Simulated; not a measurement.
# What PBE and r²SCAN cost for In31NO48

The system is a supercell of composition In31NO48 with a charge of +1 per cell. A run at the r²SCAN level (80 atoms, 1×1×1 k mesh) finished in 11 s, on one NVIDIA H100 GPU and 4 threads of an AMD EPYC 7R13 (Zen 3). Every run below took under a minute.

Cell: 80 atoms, edges of 10.289 Å, angles of 90°, 13.61 Å³ per atom. Single points with forces, computed with an electronic-structure code. Settings: a 1×1×1 k mesh; spin-polarised; total moment held. Each one ran with one NVIDIA H100 GPU and 4 threads of an AMD EPYC 7R13 (Zen 3).

| Method | Basis | Gap (eV) | Largest force (eV/Å) | Net moment (μB) | Wall time | Notes |
| --- | --- | --- | --- | --- | --- | --- |
| PBE | PAW (an earlier set), 420 eV | 0.08 | 0.010 | 1.00 | 6.8 s | started from an earlier run |
| r²SCAN | PAW (an earlier set), 500 eV | 0.11 | 0.298 | 1.00 | 11 s |  |

No ratio is drawn from the two times, since the runs differ in settings.

Times are wall-clock times, each measured once on a shared host, where other jobs can slow it. Other jobs may have used the GPU too. The times of the program are those of a development build of December 2026. With spin, its times can include a search for a lower state. Gaps lie between the cell's highest filled and lowest empty level on the k mesh. The results hold for the settings shown, and need not be converged.
